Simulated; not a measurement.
# SnAsH7O at 11 levels of theory: results, times and hardware

SnAsH7O has 10 atoms, and is taken here as neutral and with spin multiplicity 1. A run at the CCSD(T)/def2-TZVPP level (227 basis functions) took 1.7 min, on 8 threads of an Arm Neoverse V2. Every run below took under five minutes.

Neighbour distances: Sn–O 2.11 Å, Sn–H 1.69 to 1.71 Å, As–H 1.52 Å, O–H 0.97 to 1.15 Å. No bond of normal length joins SnH5O and AsH2, which come within 1.95 Å. The geometry comes from a search for a transition state. Single points, run with an electronic-structure code. Settings: core potential. Each one ran with 8 threads of an Arm Neoverse V2.

| Method | Basis | Energy (hartree) | Correlation energy (hartree) | HOMO–LUMO gap (eV) | Wall time | Notes |
| --- | --- | --- | --- | --- | --- | --- |
| LDA | def2-TZVPP (227 functions) | −2525.35666 | – | – | 0.75 s |  |
| PBE-D4 | def2-TZVPP (227 functions) | −2529.15286 | – | – | 1.1 s |  |
| B97M-V | def2-TZVPP (227 functions) | −2529.14275 | – | – | 4.6 s |  |
| r²SCAN-D4 | def2-TZVPP (227 functions) | −2529.61004 | – | – | 2.4 s |  |
| B3LYP-D4 | def2-TZVPP (227 functions) | −2529.71115 | – | – | 1.6 s |  |
| PBE0-D4 | def2-TZVPP (227 functions) | −2529.22742 | – | 4.45 | 1.7 s |  |
| ωB97M-V | def2-TZVPP (227 functions) | −2529.34900 | – | – | 4.7 s |  |
| B2PLYP | def2-TZVPP (227 functions) | −2528.93032 | – | – | 3.1 s | 14 frozen orbitals |
| MP2 | def2-QZVPP (438 functions) | −2527.90148 | −1.41841 | – | 11 s | 14 frozen orbitals |
| RPA@PBE | def2-TZVPP (227 functions) | −2527.76310 | −1.39609 | – | 3.2 s | 14 frozen orbitals |
| CCSD(T) | def2-TZVPP (227 functions) | −2527.38451 | −0.95322 | – | 1.7 min | 14 frozen orbitals |

At the same numerical settings on the same kind of machine, B2PLYP/def2-TZVPP took about 2.7 times as long as PBE-D4/def2-TZVPP, RPA@PBE/def2-TZVPP about 2.8 times and CCSD(T)/def2-TZVPP about 89 times. No ratio to PBE-D4/def2-TZVPP is drawn for MP2/def2-QZVPP, since the runs differ in settings.

The CCSD(T)/def2-TZVPP run was launched with `dft run in.yaml --threads 8 --pin off --events-out ev --progress --plain --max-ram 19148MiB`.

Times are wall-clock times, each measured once on a shared host, where other jobs can slow it. The times of the program are those of a development build of December 2026. Unless noted, its times include a search for a lower state from other starts. Results belong to these settings; their convergence is not shown here.
